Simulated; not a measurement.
How long does CCSD(T) take for AlPH2?

AlPH2 has 4 atoms, and is taken here as neutral and with spin multiplicity 1. A run at the CCSD(T)/def2-QZVPP level (200 basis functions) needed 4.8 s, on one NVIDIA H100 GPU and 2 threads of an AMD EPYC 7R13 (Zen 3). Every run below took under a minute.

Neighbour distances: Al–P 2.13 Å, P–H 1.45 Å, Al–H 1.58 Å. The geometry need not be a minimum. Single points, computed with an electronic-structure code.

Method    Basis                       Energy (hartree)  Correlation energy (hartree)  HOMO–LUMO gap (eV)  Wall time  Hardware                                            Notes
PBE       cc-pVDZ (46 functions)      −584.64051        –                             2.68                0.54 s     1 thread, AMD EPYC 7R13 (Zen 3)
B97M-V    cc-pVDZ (46 functions)      −584.80043        –                             –                   1.8 s      1 thread, AMD EPYC 7R13 (Zen 3)
r²SCAN    cc-pVDZ (46 functions)      −584.88266        –                             –                   1.1 s      1 thread, AMD EPYC 7R13 (Zen 3)
HF        cc-pVDZ (46 functions)      −583.77401        –                             –                   0.45 s     1 thread, AMD EPYC 7R13 (Zen 3)                     unrestricted
B3LYP     cc-pVDZ (46 functions)      −584.97833        –                             –                   0.57 s     1 thread, AMD EPYC 7R13 (Zen 3)
PBE0      cc-pVDZ (46 functions)      −584.69308        –                             4.30                0.55 s     1 thread, AMD EPYC 7R13 (Zen 3)
ωB97M-V   cc-pVDZ (46 functions)      −584.89462        –                             7.86                2.1 s      1 thread, AMD EPYC 7R13 (Zen 3)
B2PLYP    cc-pVDZ (46 functions)      −584.68176        –                             –                   0.82 s     1 thread, AMD EPYC 7R13 (Zen 3)                     10 frozen orbitals
RPA@PBE   cc-pVDZ (46 functions)      −584.09699        −0.34141                      –                   1.0 s      1 thread, AMD EPYC 7R13 (Zen 3)                     10 frozen orbitals
CCSD(T)   cc-pVDZ (46 functions)      −583.99329        −0.21928                      –                   0.45 s     1 thread, AMD EPYC 7R13 (Zen 3)                     10 frozen orbitals
CCSD(T)   def2-QZVPP (200 functions)  −584.08859        −0.28284                      –                   4.8 s      1 × NVIDIA H100 + 2 threads, AMD EPYC 7R13 (Zen 3)  10 frozen orbitals
BCCD(T)   cc-pVDZ (46 functions)      −583.99325        −0.21924                      –                   0.51 s     1 thread, AMD EPYC 7R13 (Zen 3)                     10 frozen orbitals
CCSDT(Q)  cc-pVDZ (46 functions)      −583.99521        −0.22120                      –                   3.3 s      1 thread, AMD EPYC 7R13 (Zen 3)                     10 frozen orbitals
CCSDTQ    cc-pVDZ (46 functions)      −583.99516        −0.22115                      –                   9.5 s      1 × NVIDIA H100 + 2 threads, AMD EPYC 7R13 (Zen 3)  10 frozen orbitals
full CI   6-31G (30 functions)        −583.80685        –                             –                   19 s       1 × NVIDIA H100 + 2 threads, AMD EPYC 7R13 (Zen 3)  10 frozen orbitals

At the same numerical settings on the same kind of machine, ωB97M-V/cc-pVDZ took about 1.2 times as long as B97M-V/cc-pVDZ, RPA@PBE/cc-pVDZ about 0.58 times and CCSDT(Q)/cc-pVDZ about 1.8 times. A ratio under one can come from fewer iterations or a quieter host. No ratio to B97M-V/cc-pVDZ is drawn for the other higher levels, because of different hardware or settings or a very short run. CCSDTQ/cc-pVDZ lies 1.87 millihartree below CCSD(T)/cc-pVDZ.

The CCSD(T)/def2-QZVPP run was launched with:
    dft run in.yaml --threads 2 --pin off --events-out ev --progress --plain --max-ram 24576MiB --backend cuda --devices 0, --max-vram 18GiB

Times are wall-clock times, each measured once on a host shared with other jobs, which makes it rough. Other jobs may have used the GPU too. The program was a development build of December 2026, and later builds may differ in speed. Unless noted, its times include a search for a lower state from other starts. Results belong to these settings; their convergence is not shown here.
